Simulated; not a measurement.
What PBE and HSE06 cost for Si62C

The system is a supercell of composition Si62C. A run at the HSE06 level (63 atoms, 1×1×1 shifted k mesh) took 73 s, on one NVIDIA H100 GPU and 4 threads of an AMD EPYC 7R13 (Zen 3). Every run below took under five minutes.

Cell: 63 atoms, edges of 10.866 Å, angles of 90°, 20.36 Å³ per atom. Single points with forces, populations and analysis of states, run with an electronic-structure code. Settings: a 1×1×1 shifted k mesh; no spin polarisation; symmetry off.

Method  Basis        Gap (eV)  Largest force (eV/Å)  Wall time  Hardware                                            Notes
LDA     PAW, 420 eV  0.66      0.103                 38 s       1 × NVIDIA H100 + 2 threads, AMD EPYC 7R13 (Zen 3)
PBE     PAW, 420 eV  0.63      0.073                 42 s       1 × NVIDIA H100 + 2 threads, AMD EPYC 7R13 (Zen 3)
r²SCAN  PAW, 500 eV  0.67      0.088                 48 s       1 × NVIDIA H100 + 2 threads, AMD EPYC 7R13 (Zen 3)
HSE06   PAW, 420 eV  –         0.097                 73 s       1 × NVIDIA H100 + 4 threads, AMD EPYC 7R13 (Zen 3)  also fields on a grid
PBE0    PAW, 420 eV  –         0.103                 94 s       1 × NVIDIA H100 + 2 threads, AMD EPYC 7R13 (Zen 3)

No ratio to PBE is drawn for r²SCAN, HSE06 or PBE0, because of different hardware or settings or a GPU on a shared host. At one k point in this cell, the results of HSE06 and PBE0 may be off.

The HSE06 run was launched with:
    dft run in.yaml --threads 4 --pin off --max-ram 61750MiB --runs-dir r --events-out ev --progress --plain --backend cuda --devices 0, --max-vram 37GiB

Each time is the wall time of a single run on a shared host, where other jobs can slow it. Other jobs may have used the GPU too. The times of the program are those of a development build of December 2026. Gaps lie between the cell's highest filled and lowest empty level on the k mesh. The results hold for the settings shown, and need not be converged.
